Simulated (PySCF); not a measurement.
# The cost of calculations on C3H4F3NSi

C3H4F3NSi (SMILES [H]N=C[SiH2]C(F)=C(F)F) has 12 atoms, and is taken here as neutral and with spin multiplicity 1. An NMR calculation at the PBE0/pcSseg-1 level (163 basis functions) finished in 33 s in PySCF, on 1 thread of an Arm Neoverse N1.

Neighbour distances include: Si–C 1.90 to 1.92 Å, C–F 1.36 to 1.39 Å, C–N 1.23 Å, C–C 1.30 Å. TDDFT calculation with polarisability, computed with PySCF 2.14.0 (with in-house routines). Settings: def2-SVPD (205 functions); density fitting. CAM-B3LYP (5 singlets and 2 triplets) took 62 s on 1 thread of an Arm Neoverse N1. Result: lowest singlet excitation 4.19 eV, HOMO–LUMO gap 8.33 eV.

The geometry is the same as above. NMR calculation with field gradients, computed with PySCF 2.14.0 (with in-house routines). Settings: pcSseg-1 (163 functions); density fitting. PBE0 took 33 s on 1 thread of an Arm Neoverse N1. Result: mean C shielding 22.5 ppm, mean H shielding 23.14 ppm, HOMO–LUMO gap 5.84 eV.

Times are wall-clock times, each measured once on a host shared with other jobs, which makes it rough. The results hold for the settings shown, and need not be converged.
